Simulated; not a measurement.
What PBE and CCSD(T) cost for CH3OSSi

CH3OSSi has 7 atoms, and is taken here with a charge of +1 and with spin multiplicity 1. A run at the CCSD(T)/def2-TZVPP level (188 basis functions) needed 34 s, on 2 threads of an AMD EPYC 7R13 (Zen 3).

Neighbour distances include: S–O 1.69 Å, Si–O 2.07 Å, C–S 1.63 Å, Si–C 1.85 Å. Single points, computed with an electronic-structure code. Settings: def2-TZVPP (188 functions). Hardware for each run: 2 threads of an AMD EPYC 7R13 (Zen 3).

Method     Energy (hartree)  Correlation energy (hartree)  HOMO–LUMO gap (eV)  Wall time  Notes
PBE-D4     −802.08878        –                             –                   1.6 s
r²SCAN-D4  −802.40900        –                             –                   3.3 s
B3LYP-D4   −802.56697        –                             –                   2.1 s
PBE0-D4    −802.13539        –                             3.69                2.4 s
ωB97M-V    −802.44076        –                             –                   7.0 s
CCSD(T)    −801.38222        −0.73923                      –                   34 s       12 frozen orbitals

At the same numerical settings on the same kind of machine, r²SCAN-D4 took about 2.0 times as long as PBE-D4, ωB97M-V about 4.4 times and CCSD(T) about 21 times.

The CCSD(T) run was launched with:
    dft run in.yaml --threads 2 --pin off --events-out ev --progress --plain --max-ram 4352MiB

Times are wall-clock times, each measured once on a host shared with other jobs, which makes it rough. The program was a development build of December 2026, and later builds may differ in speed. Unless noted, its times include a search for a lower state from other starts. The results hold for the settings shown, and need not be converged.
